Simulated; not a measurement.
# Cu16Ga16AsSe31: results and run times by method

The system is a supercell of composition Cu16Ga16AsSe31. A run at the HSE06 level (64 atoms, 1×1×1 shifted k mesh) needed 1.8 min, on one NVIDIA GB200 GPU and 8 threads of an Arm Neoverse V2. Every run below took under five minutes.

Cell: 64 atoms, edges of 11.140, 11.140 and 11.071 Å, angles of 90°, 21.47 Å³ per atom. Single point with forces, populations and analysis of states, run with an electronic-structure code. Settings: plane waves to 420 eV with PAW; a 1×1×1 shifted k mesh; spin-polarised; symmetry off. HSE06 took 1.8 min on one NVIDIA GB200 GPU and 8 threads of an Arm Neoverse V2. Result: largest force 0.505 eV/Å.

At one k point in this cell, the results of HSE06 may be off. The forces show that the atoms are well away from equilibrium.

Starting cell: 64 atoms, edges of 11.140, 11.140 and 11.071 Å, angles of 90°, 21.47 Å³ per atom. Its atoms' positions may differ from those above. Relaxation of the atoms, computed with an electronic-structure code. Further output: populations. Settings: plane waves to 420 eV with PAW; a 1×1×1 shifted k mesh; spin-polarised; symmetry off. PBEsol took 8.6 s on one NVIDIA GB200 GPU and 8 threads of an Arm Neoverse V2. Result: gap 0.08 eV, net moment 0.96 μB.

The HSE06 run was launched with `dft run in.yaml --threads 8 --pin off --max-ram 118750MiB --runs-dir r --events-out ev --progress --plain --backend cuda --devices 0, --max-vram 170GiB`.

Times are wall-clock times, each measured once on a host shared with other jobs, which makes it rough. Other jobs may have used the GPU too. The program was a development build of December 2026, and later builds may differ in speed. With spin, its times can include a search for a lower state. Gaps lie between the cell's highest filled and lowest empty level on the k mesh. Results belong to these settings; their convergence is not shown here.
